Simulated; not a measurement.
SnGeNH5O at 3 levels of theory: results, times and hardware

SnGeNH5O has 9 atoms, and is taken here as neutral and with spin multiplicity 1. A run at the CCSD(T)/def2-SVP level (111 basis functions) finished in 23 s, on 2 threads of an Intel Xeon Platinum 8375C (Ice Lake). Every run below took under a minute.

Neighbour distances include: Sn–Ge 3.01 Å, Sn–O 2.11 Å, Sn–N 2.44 Å, Ge–O 1.73 Å. Single points, run with an electronic-structure code. Settings: core potential. Hardware for each run: 2 threads of an Intel Xeon Platinum 8375C (Ice Lake).

Method   Basis                       Energy (hartree)  Correlation energy (hartree)  HOMO–LUMO gap (eV)  Dipole (D)  Wall time  Notes
PBE0     def2-TZVPD (232 functions)  −2423.99322       –                             4.76                3.74        8.7 s      also forces
MP2      def2-TZVPP (230 functions)  −2422.08220       −1.03364                      –                   –           14 s       15 frozen orbitals
CCSD(T)  def2-SVP (111 functions)    −2421.35235       −0.74333                      –                   –           23 s       15 frozen orbitals

No ratio to PBE0/def2-TZVPD is drawn for MP2/def2-TZVPP or CCSD(T)/def2-SVP, since the runs differ in settings.

The CCSD(T)/def2-SVP run was launched with:
    dft run input.yaml --threads 2 --pin off --max-ram 4350MiB --events-out events.jsonl --progress --plain --runs-dir runs

Each time is the wall time of a single run on a host shared with other jobs, which makes it rough. The program was a development build of December 2026, and later builds may differ in speed. Unless noted, its times include a search for a lower state from other starts. Results belong to these settings; their convergence is not shown here.
